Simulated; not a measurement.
# The cost of calculations on C3H5FS

C3H5FS (SMILES FC1(S)CC1) has 10 atoms, and is taken here as neutral and with spin multiplicity 1. A run at the CCSD(T)/def2-SVP level (99 basis functions) finished in 8.4 s, on 2 threads of an Arm Neoverse V1. Every run below took under ten seconds.

Neighbour distances include: C–S 1.79 Å, C–F 1.37 Å, C–C 1.50 to 1.52 Å, S–H 1.36 Å. Single points, computed with an electronic-structure code. Each run used 2 threads of an Arm Neoverse V1.
- MP2 (def2-TZVPP, 236 functions; 9 frozen orbitals): 5.7 s; energy −614.46131 hartree, correlation energy −0.92442 hartree
- CCSD(T) (def2-SVP, 99 functions; 9 frozen orbitals): 8.4 s; energy −613.94095 hartree, correlation energy −0.79623 hartree

No cost ratio is given, since the runs differ in settings.

Another geometry was used too. Neighbour distances include: C–S 1.80 Å, C–F 1.37 Å, C–C 1.49 to 1.51 Å, S–H 1.33 Å. Single point, computed with an electronic-structure code. Settings: def2-SVP (99 functions); no search from other starts. r²SCAN-D4 took 2.0 s on 2 threads of an Arm Neoverse V1. Result: energy −614.89133 hartree, HOMO–LUMO gap 6.35 eV.

The CCSD(T)/def2-SVP run was launched with `dft run input.yaml --threads 2 --pin off --max-ram 5220MiB --events-out events.jsonl --progress --plain --runs-dir runs`.

Times are wall-clock times, each measured once on a host shared with other jobs, which makes it rough. The program was a development build of December 2026, and later builds may differ in speed. Unless noted, its times include a search for a lower state from other starts. Results belong to these settings; their convergence is not shown here.
